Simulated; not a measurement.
# C5H5Cl2NbO at 3 levels of theory: results, times and hardware

C5H5Cl2NbO has 14 atoms, and is taken here as neutral and with spin multiplicity 3, which need not be its ground state. A run at the PBE0-D4/def2-TZVP level (330 basis functions) needed 50 s, on 4 threads of an Arm Neoverse V1. Every run below took under five minutes.

Neighbour distances include: Nb–Cl 2.33 Å, Nb–O 1.72 Å, Nb–C 2.42 to 2.59 Å, C–C 1.42 to 1.43 Å. Single points, run with an electronic-structure code. Settings: def2-TZVP (330 functions); unrestricted; no search from other starts; core potential. Each one ran with 4 threads of an Arm Neoverse V1.
- PBE-D4 (started from an earlier run): 22 s; energy −1245.73137 hartree
- r²SCAN-D4 (started from an earlier run): 86 s; energy −1246.22336 hartree
- PBE0-D4: 50 s; energy −1245.76818 hartree

No ratio to PBE-D4 is drawn for r²SCAN-D4 or PBE0-D4, because of different settings or a start from an earlier run.

The PBE0-D4 run was launched with `dft run in.yaml --threads 4 --pin off --events-out ev --progress --plain --max-ram 4787MiB`.

Each time is the wall time of a single run on a shared host, where other jobs can slow it. The times of the program are those of a development build of December 2026. The results hold for the settings shown, and need not be converged.
